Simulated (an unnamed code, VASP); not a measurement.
How long does r²SCAN take for WHg3N4?

The system is a crystal of composition WHg3N4. A relaxation of cell and atoms at the r²SCAN+rVV10 level (8 atoms, 6×6×6 k mesh) took 24 min in VASP, with 1 MPI rank on an AMD EPYC (Zen 5).

Starting cell: 8 atoms, space group Pm-3m, edges of 4.653 Å, angles of 90°, 12.59 Å³ per atom. Relaxation of cell and atoms, computed with VASP 6.6.1. Settings: plane waves to 660 eV with PAW (Hg, N, W_sv); a 6×6×6 k mesh; no spin polarisation. r²SCAN+rVV10 took 24 min with 1 MPI rank on an AMD EPYC (Zen 5). Result: relaxed volume 12.89 Å³/atom, no gap.

The time of r²SCAN+rVV10 includes a first relaxation with PBE, which took 7.5 min.

Starting cell: 8 atoms, space group P1, edges of 4.580, 4.584 and 4.689 Å, angles of 88.9°, 89.6° and 90.7°, 12.30 Å³ per atom. Relaxation of cell and atoms, computed with the unnamed code. Settings: plane waves to 420 eV with PAW; a 4×4×4 k mesh; no spin polarisation; PBEsol. Result: relaxed volume 15.75 Å³/atom, gap 0.06 eV.

Each step of the r²SCAN+rVV10 run was launched with:
    mpirun -np 1 vasp_std > vasp.out

Times are wall-clock times, each measured once on a host shared with other jobs, which makes it rough. The unnamed code was a development build of December 2026. Gaps are read on the k mesh, which can miss the band edges. Results belong to these settings; their convergence is not shown here.
